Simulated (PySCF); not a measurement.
# Timings for C5H7F3: B97-2 and PBE0

C5H7F3 (SMILES CC(=CC(F)F)CF) has 15 atoms, and is taken here as neutral and with spin multiplicity 1. An NMR calculation at the PBE0/pcSseg-1 level (171 basis functions) finished in 56 s in PySCF, on 1 thread of an Intel Xeon at 2.5 GHz. Every run below took under a minute.

Neighbour distances: C–F 1.36 to 1.37 Å, C–C 1.34 to 1.50 Å, C–H 1.09 to 1.11 Å. NMR calculations, computed with PySCF 2.14.0 (with in-house routines). Settings: pcSseg-1 (171 functions); density fitting. Each run used 1 thread of an Intel Xeon at 2.5 GHz.
- B97-2: 58 s; mean C shielding 86.4 ppm, mean H shielding 27.45 ppm, HOMO–LUMO gap 6.90 eV
- PBE0 (continuum solvent, tetrahydrofuran): 56 s; mean C shielding 85.2 ppm, mean H shielding 27.19 ppm, HOMO–LUMO gap 7.24 eV

No ratio is drawn from the two times, since the runs differ in settings.

Times are wall-clock times, each measured once on a host shared with other jobs, which makes it rough. The results hold for the settings shown, and need not be converged.
